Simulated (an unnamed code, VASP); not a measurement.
# In6Ga4N10: results and run times by method

The system is an interface cell of composition In6Ga4N10. A run at the HSE06 level (20 atoms, 4×4×1 k mesh) finished in 33 s in the unnamed code, on one NVIDIA H100 GPU and 4 threads of an AMD EPYC 7R13 (Zen 3).

Cell: 20 atoms, edges of 3.526, 3.526 and 22.726 Å, angles of 90°. Single points with forces, populations and analysis of states, computed with the unnamed code. Settings: a 4×4×1 k mesh; no spin polarisation. Hardware for each run: one NVIDIA H100 GPU and 4 threads of an AMD EPYC 7R13 (Zen 3).

| Method | Basis | Gap (eV) | Largest force (eV/Å) | Wall time | Notes |
| --- | --- | --- | --- | --- | --- |
| r²SCAN | PAW, 500 eV | 0.26 | 0.060 | 4.6 s | also fields on a grid |
| HSE06 | PAW, 420 eV | 0.88 | 0.080 | 33 s |  |

No cost ratio is given, since the runs differ in settings.

The cell is the same as above. Single points with forces and stress, run with VASP 6.6.1. Settings: no spin polarisation.

| Method | Basis | k mesh | Gap (eV) | Largest force (eV/Å) |
| --- | --- | --- | --- | --- |
| PBEsol | PAW (Ga_d, In_d, N), 520 eV | 6×6×1 | 0.05 | 0.025 |
| r²SCAN | PAW (Ga_d, In_d, N), 580 eV | 4×4×1 | 0.28 | 0.048 |

The HSE06 run was launched with `dft run in.yaml --threads 4 --pin off --max-ram 38950MiB --runs-dir r --events-out ev --progress --plain --backend cuda --devices 0, --max-vram 37GiB`.

Times are wall-clock times, each measured once on a shared host, where other jobs can slow it. Other jobs may have used the GPU too. The times of the unnamed code are those of a development build of December 2026. Gaps lie between the cell's highest filled and lowest empty level on the k mesh. Results belong to these settings; their convergence is not shown here.
